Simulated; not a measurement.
In13Se11 at 3 levels of theory: results, times and hardware

The system is a supercell of composition In13Se11 with a charge of +1 per cell. A run at the HSE06 level (24 atoms, 1×1×1 shifted k mesh) took 71 s, on 8 threads of an Arm Neoverse V2, building on an earlier run.

Cell: 24 atoms, edges of 7.947, 11.921 and 8.447 Å, angles of 76.4°, 76.4° and 60°, 27.79 Å³ per atom. Single points with forces, computed with an electronic-structure code. Settings: a 1×1×1 shifted k mesh; no spin polarisation.

Method  Basis                         Gap (eV)  Largest force (eV/Å)  Wall time  Hardware                                            Notes
PBEsol  PAW (an earlier set), 550 eV  1.11      0.013                 4.7 s      1 × NVIDIA H100 + 2 threads, AMD EPYC 7R13 (Zen 3)
r²SCAN  PAW (an earlier set), 500 eV  1.23      0.211                 6.5 s      1 × NVIDIA H100 + 2 threads, AMD EPYC 7R13 (Zen 3)
HSE06   PAW (an earlier set), 420 eV  –         0.209                 71 s       8 threads, Arm Neoverse V2                          started from an earlier run; also populations and analysis of states
HSE06   PAW (an earlier set), 420 eV  –         0.209                 19 s       1 × NVIDIA H100 + 2 threads, AMD EPYC 7R13 (Zen 3)  started from an earlier run; also populations and analysis of states

No ratio to PBEsol is drawn for r²SCAN, HSE06 (CPU) or HSE06 (GPU), since the runs differ in hardware or settings. At one k point in this cell, the results of HSE06 (CPU) and HSE06 (GPU) may be off.

The HSE06 (CPU) run was launched with:
    dft run input.yaml --threads 8 --pin off --max-ram 19783MiB --backend cpu --events-out ev --progress --plain --runs-dir out

Times are wall-clock times, each measured once on a host shared with other jobs, which makes it rough. Other jobs may have used the GPU too. The times of the program are those of a development build of December 2026. Gaps lie between the cell's highest filled and lowest empty level on the k mesh. The 1×1×1 mesh is coarse, and a denser one would cost more. Results belong to these settings; their convergence is not shown here.
